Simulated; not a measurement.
# C2H4BeF: results and run times by method

C2H4BeF (SMILES C[CH+][Be][F]) has 8 atoms, and is taken here with a charge of +1 and with spin multiplicity 1. A run at the r²SCAN-D4/def2-SVP level (71 basis functions) took 3.0 s, on 1 thread of an Arm Neoverse N1. Every run below took under ten seconds.

Neighbour distances: Be–F 1.34 Å, C–C 1.41 Å, Be–C 1.79 Å, C–H 1.09 to 1.11 Å. Single points, run with an electronic-structure code. Hardware for each run: 1 thread of an Arm Neoverse N1.

| Method | Basis | Energy (hartree) | Wall time | Notes |
| --- | --- | --- | --- | --- |
| r²SCAN-D4 | def2-SVP (71 functions) | −192.66407 | 3.0 s | no search from other starts |
| HF | STO-3G (24 functions) | −189.41853 | 0.32 s |  |

No ratio is drawn from the two times, since the runs differ in settings.

The r²SCAN-D4/def2-SVP run was launched with `dft run input.yaml --threads 1 --pin off --max-ram 2610MiB --events-out events.jsonl --progress --plain --runs-dir runs`.

Times are wall-clock times, each measured once on a host shared with other jobs, which makes it rough. The program was a development build of December 2026, and later builds may differ in speed. Unless noted, its times include a search for a lower state from other starts. The results hold for the settings shown, and need not be converged.
